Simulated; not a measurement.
# The cost of calculations on C6H11B

C6H11B (SMILES C=C1CBCCC1) has 18 atoms, and is taken here as neutral and with spin multiplicity 1. A run at the CCSD(T)/def2-SVP level (153 basis functions) took 40 s, on 4 threads of an Arm Neoverse V1. Every run below took under a minute.

Neighbour distances: C–C 1.34 to 1.54 Å, B–C 1.57 Å, C–H 1.09 to 1.12 Å, B–H 1.21 Å. Single points, computed with an electronic-structure code. Hardware for each run: 4 threads of an Arm Neoverse V1.

| Method | Basis | Energy (hartree) | Correlation energy (hartree) | Wall time | Notes |
| --- | --- | --- | --- | --- | --- |
| MP2 | def2-TZVPP (371 functions) | −259.47360 | −1.10295 | 12 s | 7 frozen orbitals |
| CCSD(T) | def2-SVP (153 functions) | −259.11502 | −1.02065 | 40 s | 7 frozen orbitals |

No cost ratio is given, since the runs differ in settings.

Another geometry was used too. Neighbour distances: C–C 1.32 to 1.53 Å, B–C 1.57 Å, C–H 1.08 to 1.10 Å, B–H 1.17 Å. Single point, computed with an electronic-structure code. Settings: def2-SVP (153 functions); no search from other starts. r²SCAN-D4 took 2.2 s on 4 threads of an Arm Neoverse V1. Result: energy −259.73217 hartree.

The CCSD(T)/def2-SVP run was launched with `dft run input.yaml --threads 4 --pin off --max-ram 7830MiB --events-out events.jsonl --progress --plain --runs-dir runs`.

Times are wall-clock times, each measured once on a host shared with other jobs, which makes it rough. The program was a development build of December 2026, and later builds may differ in speed. Unless noted, its times include a search for a lower state from other starts. Results belong to these settings; their convergence is not shown here.
